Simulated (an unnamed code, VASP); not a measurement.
# The cost of calculations on SnI2

The system is a crystal of composition SnI2. A run at the HSE06 level (6 atoms, 6×6×2 k mesh) took 1.7 min in the unnamed code, on 4 threads of an Arm Neoverse V1.

Cell: 6 atoms, space group P6_3/mmc, edges of 4.315, 4.315 and 14.943 Å, angles of 90°, 90° and 120°, 40.16 Å³ per atom. Single points with forces and stress, computed with the unnamed code. Settings: no spin polarisation.
- PBE (plane waves to 420 eV with PAW; 6×6×2 mesh): 2.4 s on 4 threads of an Arm Neoverse V1; gap 1.47 eV, pressure 1.3 GPa, largest force 0.020 eV/Å
- r²SCAN (plane waves to 500 eV with PAW; 12×12×2 mesh; also bands on a path): 32 s on 2 threads of an Intel Xeon Platinum 8259CL (Cascade Lake); gap 1.56 eV, pressure 0.7 GPa, largest force 0.011 eV/Å
- HSE06 (plane waves to 420 eV with PAW; 6×6×2 mesh): 1.7 min on 4 threads of an Arm Neoverse V1; gap 1.96 eV, pressure 0.7 GPa, largest force 0.105 eV/Å

On like hardware and at like settings, HSE06 took about 43 times as long as PBE. No ratio to PBE is drawn for r²SCAN, since the runs differ in hardware and settings. The gap is 0.49 eV wider with HSE06 than with PBE.

Starting cell: 6 atoms, space group P6_3/mmc, edges of 4.292, 4.292 and 15.002 Å, angles of 90°, 90° and 120°, 39.89 Å³ per atom. Relaxation of cell and atoms, run with VASP 6.6.1. Settings: plane waves to 550 eV with PAW (I, Sn_d); a 6×6×2 k mesh; no spin polarisation; r²SCAN+rVV10. Result: relaxed volume 40.35 Å³/atom, gap 1.54 eV.

r²SCAN+rVV10 includes a first relaxation with PBE.

The HSE06 run was launched with `dft run input.yaml --threads 4 --pin off --max-ram 4608MiB --backend cpu --events-out ev --progress --plain --runs-dir out`.

Times are wall-clock times, each measured once on a host shared with other jobs, which makes it rough. The unnamed code was a development build of December 2026, and later builds may differ in speed. Gaps are read on the k mesh, which can miss the band edges. The results hold for the settings shown, and need not be converged.
